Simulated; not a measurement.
# The cost of calculations on GeO4

GeO4 has 5 atoms, and is taken here with a charge of −1 and with spin multiplicity 2. A run at the PBE0-D4/def2-TZVPD level (214 basis functions) finished in 6.0 s, on 4 threads of an Arm Neoverse V1. Every run below took under ten seconds.

Neighbour distances: Ge–O 1.62 to 1.81 Å, O–O 1.45 Å. Single points, run with an electronic-structure code. Settings: def2-TZVPD (214 functions); unrestricted; no search from other starts. Hardware for each run: 4 threads of an Arm Neoverse V1.
- PBE-D4 (started from an earlier run): 3.5 s; energy −2377.29677 hartree
- r²SCAN-D4 (started from an earlier run): 9.0 s; energy −2377.73696 hartree
- PBE0-D4: 6.0 s; energy −2377.30174 hartree

No ratio to PBE-D4 is drawn for r²SCAN-D4 or PBE0-D4, because of different settings or a start from an earlier run. The highest filled level lies above zero in at least one run, where the extra charge is then held only by the finite basis.

The PBE0-D4 run was launched with `dft run in.yaml --threads 4 --pin off --events-out ev --progress --plain --max-ram 8704MiB`.

Times are wall-clock times, each measured once on a host shared with other jobs, which makes it rough. The times of the program are those of a development build of December 2026. The results hold for the settings shown, and need not be converged.
